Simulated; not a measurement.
What PBE and r²SCAN cost for WFe3

The system is a crystal of composition WFe3. A relaxation of cell and atoms at the r²SCAN level (8 atoms, 12×12×10 k mesh) took 14 min, on 4 threads of an Intel Xeon Platinum 8488C (Sapphire Rapids).

Starting cell: 8 atoms, space group P6_3/mmc, edges of 5.131, 5.131 and 4.139 Å, angles of 90°, 90° and 120°, 11.79 Å³ per atom. Relaxations of cell and atoms, run with an electronic-structure code. Further output: populations. Settings: a 12×12×10 k mesh; spin-polarised.

Method  Basis        Relaxed volume (Å³/atom)  Gap (eV)  Net moment (μB)  Wall time  Hardware                                                Notes
PBE     PAW, 420 eV  11.70                     none      2.54             8.4 min    1 thread, Intel Xeon at 2.6 GHz (Ice Lake)
r²SCAN  PAW, 500 eV  12.45                     none      10.81            14 min     4 threads, Intel Xeon Platinum 8488C (Sapphire Rapids)  also fields on a grid

No ratio is drawn from the two times, since the runs differ in hardware and settings.

The r²SCAN run was launched with:
    dft run input.yaml --threads 4 --pin off --max-ram 10240MiB --backend cpu --events-out ev --progress --plain --runs-dir out

Each time is the wall time of a single run on a shared host, where other jobs can slow it. The program was a development build of December 2026, and later builds may differ in speed. With spin, its times can include a search for a lower state. Some runs may not have reached the lowest state. The results hold for the settings shown, and need not be converged.
